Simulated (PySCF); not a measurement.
# Timings for C3H12SSi: OPBE and PBE0

C3H12SSi (SMILES C[SiH](C)C.S) has 17 atoms, and is taken here as neutral and with spin multiplicity 1. An NMR calculation at the PBE0/pcSseg-1 level (159 basis functions) took 27 s in PySCF, on 1 thread of an Arm Neoverse V1.

Neighbour distances: Si–C 1.90 to 1.91 Å, S–H 1.33 Å, Si–H 1.47 Å, C–H 1.09 Å. No bond of normal length joins C3H10Si and H2S, which come within 2.29 Å. NMR calculations, computed with PySCF 2.14.0 (with in-house routines). Settings: density fitting. Each run used 1 thread of an Arm Neoverse V1.

| Method | Basis | Mean C shielding (ppm) | Mean H shielding (ppm) | HOMO–LUMO gap (eV) | Wall time | Notes |
| --- | --- | --- | --- | --- | --- | --- |
| OPBE | pcSseg-0 (77 functions) | 197.9 | 32.74 | 6.53 | 13 s |  |
| PBE0 | pcSseg-1 (159 functions) | 188.5 | 31.11 | 8.03 | 27 s | also field gradients |

No cost ratio is given, since the runs differ in settings.

Times are wall-clock times, each measured once on a shared host, where other jobs can slow it. The results hold for the settings shown, and need not be converged.
